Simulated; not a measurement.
How long does r²SCAN take for Si2NHF?

Si2NHF (SMILES [N-]=[Si](F)[SiH]) has 5 atoms, and is taken here with a charge of −1 and with spin multiplicity 1. A run at the r²SCAN-D4/def2-SVPD level (99 basis functions) took 1.3 s, on 1 thread of an Intel Xeon 6975P-C (Granite Rapids). Every run below took under ten seconds.

Neighbour distances: Si–Si 2.25 Å, Si–F 1.83 Å, Si–N 1.58 Å, Si–H 1.56 Å. Single points, computed with an electronic-structure code. Each one ran with 1 thread of an Intel Xeon 6975P-C (Granite Rapids).

Method     Basis                     Energy (hartree)  HOMO–LUMO gap (eV)  Wall time  Notes
r²SCAN-D4  def2-SVPD (99 functions)  −733.73371        0.69                1.3 s      no search from other starts
HF         STO-3G (29 functions)     −723.17534        –                   0.14 s

No cost ratio is given, since the runs differ in settings.

The r²SCAN-D4/def2-SVPD run was launched with:
    dft run input.yaml --threads 1 --pin off --max-ram 2610MiB --events-out events.jsonl --progress --plain --runs-dir runs

Each time is the wall time of a single run on a shared host, where other jobs can slow it. The program was a development build of December 2026, and later builds may differ in speed. Unless noted, its times include a search for a lower state from other starts. Results belong to these settings; their convergence is not shown here.
